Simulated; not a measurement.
Timings for CaCSb2: r²SCAN and HSE06

The system is a crystal of composition CaCSb2. A run at the HSE06 level (4 atoms, 4×4×2 k mesh) took 16 s, on 4 threads of an Arm Neoverse V2. Every run below took under a minute.

Cell: 4 atoms, space group P-4m2, edges of 3.407, 3.407 and 8.164 Å, angles of 90°, 23.69 Å³ per atom. Single points with forces and stress, computed with an electronic-structure code. Settings: no spin polarisation. Each one ran with 4 threads of an Arm Neoverse V2.

Method  Basis        k mesh  Gap (eV)  Pressure (GPa)  Largest force (eV/Å)  Wall time
r²SCAN  PAW, 500 eV  6×6×2   none      0.1             0.049                 3.7 s
HSE06   PAW, 420 eV  4×4×2   none      −0.7            0.535                 16 s

No cost ratio is given, since the runs differ in settings.

The HSE06 run was launched with:
    dft run input.yaml --threads 4 --pin off --max-ram 3686MiB --backend cpu --events-out ev --progress --plain --runs-dir out

Each time is the wall time of a single run on a host shared with other jobs, which makes it rough. The program was a development build of December 2026, and later builds may differ in speed. The 4×4×2 mesh is coarse, and a denser one would cost more. The results hold for the settings shown, and need not be converged.
